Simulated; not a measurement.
# C2H3MgSi: results and run times by method

C2H3MgSi has 7 atoms, and is taken here as neutral and with spin multiplicity 2. A run at the r²SCAN-D4/def2-SVP level (79 basis functions) took 6.3 s, on 1 thread of an Arm Neoverse V1. Every run below took under ten seconds.

Neighbour distances include: Mg–Si 2.52 Å, Si–C 1.90 Å, Mg–C 2.15 to 2.65 Å, C–C 1.33 Å. Single points, run with an electronic-structure code. Settings: unrestricted. Each run used 1 thread of an Arm Neoverse V1.

| Method | Basis | Energy (hartree) | Wall time | Notes |
| --- | --- | --- | --- | --- |
| r²SCAN-D4 | def2-SVP (79 functions) | −567.14950 | 6.3 s | no search from other starts |
| HF | STO-3G (31 functions) | −559.09866 | 0.38 s |  |

No cost ratio is given, since the runs differ in settings. ⟨S²⟩ of the unrestricted determinant reaches 1.12, against 0.75 for a pure spin state.

The r²SCAN-D4/def2-SVP run was launched with `dft run input.yaml --threads 1 --pin off --max-ram 2610MiB --events-out events.jsonl --progress --plain --runs-dir runs`.

Each time is the wall time of a single run on a shared host, where other jobs can slow it. The program was a development build of December 2026, and later builds may differ in speed. Unless noted, its times include a search for a lower state from other starts. The results hold for the settings shown, and need not be converged.
